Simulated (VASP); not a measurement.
# Sr5: results and run times by method

The system is a slab of composition Sr5. A run at the r²SCAN level (5 atoms, 3×4×1 k mesh) finished in 11 min in VASP, with 1 MPI rank on an AMD EPYC (Zen 5).

Starting cell: 5 atoms, edges of 4.195, 4.195 and 28.757 Å, angles of 90°, 90° and 120°. Relaxation of the atoms, run with VASP 6.6.1. Settings: plane waves to 520 eV with PAW (Sr_sv); a 9×9×1 k mesh; no spin polarisation. PBEsol took 15 min with 1 MPI rank on an Intel Xeon. Result: no gap.

Another structure of this composition: 5 atoms, edges of 6.887, 4.218 and 19.953 Å, angles of 90°. Single point with forces and stress, run with VASP 6.6.1. Settings: plane waves to 440 eV with PAW (Sr_sv); a 3×4×1 k mesh; no spin polarisation. r²SCAN took 11 min with 1 MPI rank on an AMD EPYC (Zen 5). Result: no gap, largest force 0.213 eV/Å.

The time of r²SCAN includes a first step with PBE, which took 2.1 min.

Each step of the r²SCAN run was launched with `mpirun -np 1 vasp_std > vasp.out`.

Each time is the wall time of a single run on a host shared with other jobs, which makes it rough. The results hold for the settings shown, and need not be converged.
